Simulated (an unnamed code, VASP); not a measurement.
The cost of calculations on Al14NO24

The system is a supercell of composition Al14NO24 with a charge of +1 per cell. A run at the HSE06 level (39 atoms, 1×1×1 shifted k mesh) took 13 s in the unnamed code, on 8 threads of an Intel Xeon Platinum 8488C (Sapphire Rapids), building on an earlier run.

Cell: 39 atoms, edges of 5.181, 10.361 and 10.361 Å, angles of 55.3°, 8.98 Å³ per atom. Single points with forces, run with the unnamed code. Settings: a 1×1×1 shifted k mesh; no spin polarisation. Hardware for each run: 8 threads of an Intel Xeon Platinum 8488C (Sapphire Rapids).

Method  Basis                         Gap (eV)  Largest force (eV/Å)  Wall time  Notes
PBE     PAW (an earlier set), 550 eV  2.18      0.029                 1.9 s
r²SCAN  PAW (an earlier set), 500 eV  2.54      0.450                 2.7 s
HSE06   PAW (an earlier set), 420 eV  4.00      1.476                 13 s       started from an earlier run; also populations and analysis of states

No ratio to PBE is drawn for r²SCAN or HSE06, since the runs differ in settings.

The cell is the same as above. Single points with forces and stress, computed with VASP 6.6.1. Settings: a 1×1×1 shifted k mesh; no spin polarisation; symmetry off. Each one ran with 1 MPI rank on an AMD EPYC (Zen 5).

Method  Basis                   Largest force (eV/Å)  Notes
PBE     PAW (Al, N, O), 520 eV  0.294
r²SCAN  PAW (Al, N, O), 580 eV  0.338
HSE06   PAW (Al, N, O), 520 eV  1.215                 PRECFOCK = Fast

The HSE06 (unnamed code) run was launched with:
    dft run input.yaml --threads 8 --pin off --max-ram 18841MiB --backend cpu --events-out ev --progress --plain --runs-dir out

Times are wall-clock times, each measured once on a shared host, where other jobs can slow it. The times of the unnamed code are those of a development build of December 2026. Gaps lie between the cell's highest filled and lowest empty level on the k mesh. The 1×1×1 mesh is coarse, and a denser one would cost more. Results belong to these settings; their convergence is not shown here.
